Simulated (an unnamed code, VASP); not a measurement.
# How long does r²SCAN take for Hf3O6?

The system is a slab of composition Hf3O6. A relaxation of the atoms at the r²SCAN level (9 atoms, 9×9×1 k mesh) took 32 s in the unnamed code, on 4 threads of an Intel Xeon Platinum 8488C (Sapphire Rapids).

Starting cell: 9 atoms, edges of 3.577, 3.577 and 21.302 Å, angles of 90°, 90° and 120°. Relaxation of the atoms, computed with the unnamed code. Settings: plane waves to 500 eV with PAW (an earlier set); a 9×9×1 k mesh; no spin polarisation. r²SCAN took 32 s on 4 threads of an Intel Xeon Platinum 8488C (Sapphire Rapids). Result: gap 4.73 eV.

Another structure of this composition, at the start: 9 atoms, edges of 3.568, 3.568 and 30.322 Å, angles of 90°, 90° and 120°. Relaxation of the atoms, run with VASP 6.6.1. Settings: plane waves to 520 eV with PAW (Hf_pv, O); an 11×11×1 k mesh; no spin polarisation; PBE-D3(BJ). Result: gap 4.23 eV.

The r²SCAN run was launched with `dft run input.yaml --threads 4 --pin off --max-ram 10240MiB --backend cpu --events-out ev --progress --plain --runs-dir out`.

Times are wall-clock times, each measured once on a shared host, where other jobs can slow it. The times of the unnamed code are those of a development build of December 2026. Gaps lie between the cell's highest filled and lowest empty level on the k mesh. Results belong to these settings; their convergence is not shown here.
